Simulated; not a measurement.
CH4BNS: results and run times by method

CH4BNS has 8 atoms, and is taken here as neutral and with spin multiplicity 1. A run at the CCSD(T)/def2-TZVPP level (191 basis functions) finished in 54 s, on 2 threads of an Arm Neoverse V1. Every run below took under a minute.

Neighbour distances include: C–S 1.67 Å, C–N 1.35 Å, B–N 1.42 Å, S–H 1.38 Å. Single points, computed with an electronic-structure code. Settings: def2-TZVPP (191 functions). Hardware for each run: 2 threads of an Arm Neoverse V1.

Method     Energy (hartree)  Correlation energy (hartree)  HOMO–LUMO gap (eV)  Wall time  Notes
PBE-D4     −517.98557        –                             –                   2.0 s
r²SCAN-D4  −518.21206        –                             –                   4.1 s
B3LYP-D4   −518.34946        –                             –                   3.2 s
PBE0-D4    −518.02659        –                             4.79                2.6 s
ωB97M-V    −518.23811        –                             –                   9.0 s
CCSD(T)    −517.57376        −0.69759                      –                   54 s       8 frozen orbitals

At the same numerical settings on the same kind of machine, r²SCAN-D4 took about 2.0 times as long as PBE-D4, ωB97M-V about 4.4 times and CCSD(T) about 26 times.

The CCSD(T) run was launched with:
    dft run in.yaml --threads 2 --pin off --events-out ev --progress --plain --max-ram 4352MiB

Times are wall-clock times, each measured once on a shared host, where other jobs can slow it. The times of the program are those of a development build of December 2026. Unless noted, its times include a search for a lower state from other starts. Results belong to these settings; their convergence is not shown here.
